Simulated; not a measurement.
# Timings for AlSi3H6F: HF and r²SCAN

AlSi3H6F has 11 atoms, and is taken here as neutral and with spin multiplicity 1. A run at the r²SCAN-D4/def2-SVP level (116 basis functions) took 1.4 s, on 2 threads of an Intel Xeon 6975P-C (Granite Rapids).

Neighbour distances include: Si–Si 2.29 to 2.43 Å, Al–Si 2.47 Å, Al–F 1.68 Å, Si–H 1.49 to 1.50 Å. Single points, run with an electronic-structure code. Each one ran with 2 threads of an Intel Xeon 6975P-C (Granite Rapids).
- r²SCAN-D4 (def2-SVP, 116 functions; no search from other starts): 1.4 s; energy −1213.71239 hartree, HOMO–LUMO gap 1.15 eV
- HF (STO-3G, 47 functions): 0.20 s; energy −1197.21996 hartree

No ratio is drawn from the two times, since the runs differ in settings.

The r²SCAN-D4/def2-SVP run was launched with `dft run input.yaml --threads 2 --pin off --max-ram 4350MiB --events-out events.jsonl --progress --plain --runs-dir runs`.

Times are wall-clock times, each measured once on a shared host, where other jobs can slow it. The program was a development build of December 2026, and later builds may differ in speed. Unless noted, its times include a search for a lower state from other starts. Results belong to these settings; their convergence is not shown here.
